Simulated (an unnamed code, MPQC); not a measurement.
# What HF and CAM-B3LYP cost for MgHO

MgHO has 3 atoms, and is taken here with a charge of −1 and with spin multiplicity 1. A geometry optimisation at the CAM-B3LYP-D4/def2-SVP level (37 basis functions) needed 13 s in the unnamed code, on 1 thread of an Intel Xeon at 2.7 GHz. Every run below took under a minute.

Neighbour distances at the start: Mg–O 1.65 Å, O–H 0.99 Å. Geometry optimisation, run with the unnamed code. Settings: def2-SVP (37 functions). CAM-B3LYP-D4 took 13 s on 1 thread of an Intel Xeon at 2.7 GHz. Result: energy −275.79198 hartree.

Another geometry was used too. Neighbour distances: Mg–O 1.70 Å, O–H 0.95 Å. Single point, run with MPQC 2.3.1. Settings: 6-31G* (36 functions); unrestricted; Cartesian functions; started from an earlier run. HF took 3.3 s on 1 thread of an Intel Xeon at 2.5 GHz (Skylake/Cascade Lake). Result: energy −275.04067 hartree.

The CAM-B3LYP-D4/def2-SVP run was launched with `dft run input.yaml --threads 1 --pin off --max-ram 2048MiB --backend cpu --events-out ev --progress --plain --runs-dir out`.

Each time is the wall time of a single run on a shared host, where other jobs can slow it. The unnamed code was a development build of December 2026, and later builds may differ in speed. Unless noted, its times include a search for a lower state from other starts. The results hold for the settings shown, and need not be converged.
